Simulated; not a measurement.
# The cost of calculations on GeSiPH4F

GeSiPH4F has 8 atoms, and is taken here as neutral and with spin multiplicity 1. A run at the r²SCAN-D4/def2-SVP level (102 basis functions) needed 1.8 s, on 2 threads of an Intel Xeon Platinum 8259CL (Cascade Lake).

Neighbour distances include: Ge–P 2.80 Å, Ge–Si 2.44 Å, Ge–F 1.83 Å, Si–P 2.33 Å. Single points, run with an electronic-structure code. Each one ran with 2 threads of an Intel Xeon Platinum 8259CL (Cascade Lake).

| Method | Basis | Energy (hartree) | HOMO–LUMO gap (eV) | Wall time | Notes |
| --- | --- | --- | --- | --- | --- |
| r²SCAN-D4 | def2-SVP (102 functions) | −2809.46039 | 3.13 | 1.8 s | no search from other starts |
| HF | STO-3G (45 functions) | −2774.57592 | – | 0.34 s |  |

No ratio is drawn from the two times, since the runs differ in settings.

The r²SCAN-D4/def2-SVP run was launched with `dft run input.yaml --threads 2 --pin off --max-ram 4350MiB --events-out events.jsonl --progress --plain --runs-dir runs`.

Each time is the wall time of a single run on a host shared with other jobs, which makes it rough. The times of the program are those of a development build of December 2026. Unless noted, its times include a search for a lower state from other starts. The results hold for the settings shown, and need not be converged.
